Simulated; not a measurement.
# Al2BH3O5Cl2: results and run times by method

Al2BH3O5Cl2 has 13 atoms, and is taken here as neutral and with spin multiplicity 1. A run at the CCSD(T)/def2-TZVPP level (396 basis functions) took 22 s, on one NVIDIA H100 GPU and 4 threads of an AMD EPYC 7R13 (Zen 3). Every run below took under a minute.

Neighbour distances include: Al–Cl 2.53 Å, B–Cl 1.73 to 1.85 Å, Al–O 1.68 to 1.77 Å, Al–B 2.48 Å. The geometry need not be a minimum. Single points, run with an electronic-structure code. Hardware for each run: one NVIDIA H100 GPU and 4 threads of an AMD EPYC 7R13 (Zen 3).

| Method | Basis | Energy (hartree) | Correlation energy (hartree) | HOMO–LUMO gap (eV) | Wall time | Notes |
| --- | --- | --- | --- | --- | --- | --- |
| BLYP-D4 | def2-TZVPP (396 functions) | −1808.74701 | – | – | 3.3 s |  |
| PBE-D4 | def2-TZVPP (396 functions) | −1807.70466 | – | – | 2.8 s |  |
| B97M-V | def2-TZVPP (396 functions) | −1808.32070 | – | – | 6.5 s |  |
| r²SCAN-D4 | def2-TZVPP (396 functions) | −1808.48292 | – | – | 4.9 s |  |
| B3LYP-D4 | def2-TZVPP (396 functions) | −1808.87522 | – | – | 3.4 s |  |
| PBE0-D4 | def2-TZVPP (396 functions) | −1807.82253 | – | 8.36 | 5.5 s |  |
| ωB97M-V | def2-TZVPP (396 functions) | −1808.60996 | – | – | 5.5 s |  |
| PBE-QIDH | def2-TZVPP (396 functions) | −1807.42753 | – | – | 7.0 s | 26 frozen orbitals |
| MP2 | def2-QZVPP (712 functions) | −1806.35242 | −1.95689 | – | 7.0 s | 26 frozen orbitals |
| RPA@PBE | def2-TZVPP (396 functions) | −1806.98483 | −2.76857 | – | 7.0 s | 26 frozen orbitals |
| CCSD(T) | def2-TZVPP (396 functions) | −1806.24287 | −1.90748 | – | 22 s | 26 frozen orbitals |

No ratio to PBE-D4/def2-TZVPP is drawn for the higher levels, because of different settings or a GPU on a shared host.

The CCSD(T)/def2-TZVPP run was launched with `dft run in.yaml --threads 4 --pin off --events-out ev --progress --plain --max-ram 66560MiB --backend cuda --devices 0, --max-vram 37GiB`.

Times are wall-clock times, each measured once on a shared host, where other jobs can slow it. Other jobs may have used the GPU too. The times of the program are those of a development build of December 2026. Unless noted, its times include a search for a lower state from other starts. The results hold for the settings shown, and need not be converged.
